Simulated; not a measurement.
# Si3H4BrF: results and run times by method

Si3H4BrF (SMILES F[SiH2][SiH]([SiH])Br) has 9 atoms, and is taken here as neutral and with spin multiplicity 1. A run at the r²SCAN-D4/def2-SVP level (120 basis functions) finished in 2.8 s, on 2 threads of an Intel Xeon Platinum 8375C (Ice Lake). Every run below took under ten seconds.

Neighbour distances: Si–Br 2.34 Å, Si–Si 2.30 to 2.33 Å, Si–F 1.62 Å, Si–H 1.46 to 1.50 Å. Single points, computed with an electronic-structure code. Each one ran with 2 threads of an Intel Xeon Platinum 8375C (Ice Lake).

| Method | Basis | Energy (hartree) | HOMO–LUMO gap (eV) | Wall time | Notes |
| --- | --- | --- | --- | --- | --- |
| r²SCAN-D4 | def2-SVP (120 functions) | −3544.10634 | 1.79 | 2.8 s | no search from other starts |
| HF | STO-3G (54 functions) | −3501.84079 | – | 0.48 s |  |

No cost ratio is given, since the runs differ in settings.

The r²SCAN-D4/def2-SVP run was launched with `dft run input.yaml --threads 2 --pin off --max-ram 4350MiB --events-out events.jsonl --progress --plain --runs-dir runs`.

Each time is the wall time of a single run on a shared host, where other jobs can slow it. The program was a development build of December 2026, and later builds may differ in speed. Unless noted, its times include a search for a lower state from other starts. The results hold for the settings shown, and need not be converged.
